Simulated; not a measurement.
# C3H11AlGe at 4 levels of theory: results, times and hardware

C3H11AlGe (SMILES [CH3][Al]([CH3])[CH2][GeH3]) has 16 atoms, and is taken here as neutral and with spin multiplicity 1. A run at the CCSD(T)/def2-SVP level (147 basis functions) needed 90 s, on 2 threads of an AMD EPYC (Zen 3). Every run below took under five minutes.

Neighbour distances: Ge–C 1.97 Å, Al–C 1.97 Å, Ge–H 1.56 Å, C–H 1.11 Å. Single points, computed with an electronic-structure code. Each one ran with 2 threads of an AMD EPYC (Zen 3).
- PBE0 (def2-SVPD, 210 functions; also forces): 20 s; energy −2439.43453 hartree, HOMO–LUMO gap 6.87 eV, dipole 0.93 D
- MP2 (def2-TZVPP, 337 functions; 17 frozen orbitals): 38 s; energy −2438.23931 hartree, correlation energy −0.88432 hartree
- CCSD(T) (def2-SVP, 147 functions; 17 frozen orbitals): 90 s; energy −2437.70352 hartree, correlation energy −0.82734 hartree

No ratio to PBE0/def2-SVPD is drawn for MP2/def2-TZVPP or CCSD(T)/def2-SVP, since the runs differ in settings.

Another geometry was used too. Neighbour distances: Ge–C 1.97 Å, Al–C 1.99 to 2.00 Å, Ge–H 1.50 to 1.51 Å, C–H 1.10 Å. Single point, computed with an electronic-structure code. Settings: def2-SVP (147 functions); no search from other starts. r²SCAN-D4 took 6.0 s on 2 threads of an AMD EPYC (Zen 3). Result: energy −2439.84201 hartree, HOMO–LUMO gap 5.27 eV.

The CCSD(T)/def2-SVP run was launched with `dft run input.yaml --threads 2 --pin off --max-ram 5220MiB --events-out events.jsonl --progress --plain --runs-dir runs`.

Each time is the wall time of a single run on a host shared with other jobs, which makes it rough. The program was a development build of December 2026, and later builds may differ in speed. Unless noted, its times include a search for a lower state from other starts. The results hold for the settings shown, and need not be converged.
